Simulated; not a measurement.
The cost of calculations on CH7InSi

CH7InSi has 10 atoms, and is taken here as neutral and with spin multiplicity 1. A run at the r²SCAN-D4/def2-SVP level (93 basis functions) took 1.9 s, on 2 threads of an Arm Neoverse V1.

Neighbour distances include: In–Si 3.13 Å, In–C 2.42 Å, Si–C 1.80 Å, In–H 1.68 to 1.69 Å. Single points, computed with an electronic-structure code. Each run used 2 threads of an Arm Neoverse V1.

Method     Basis                    Energy (hartree)  Wall time  Notes
r²SCAN-D4  def2-SVP (93 functions)  −521.72125        1.9 s      no search from other starts; core potential
HF         STO-3G (48 functions)    −6009.85029       0.40 s

No ratio is drawn from the two times, since the runs differ in settings.

The r²SCAN-D4/def2-SVP run was launched with:
    dft run input.yaml --threads 2 --pin off --max-ram 4350MiB --events-out events.jsonl --progress --plain --runs-dir runs

Each time is the wall time of a single run on a host shared with other jobs, which makes it rough. The times of the program are those of a development build of December 2026. Unless noted, its times include a search for a lower state from other starts. The results hold for the settings shown, and need not be converged.
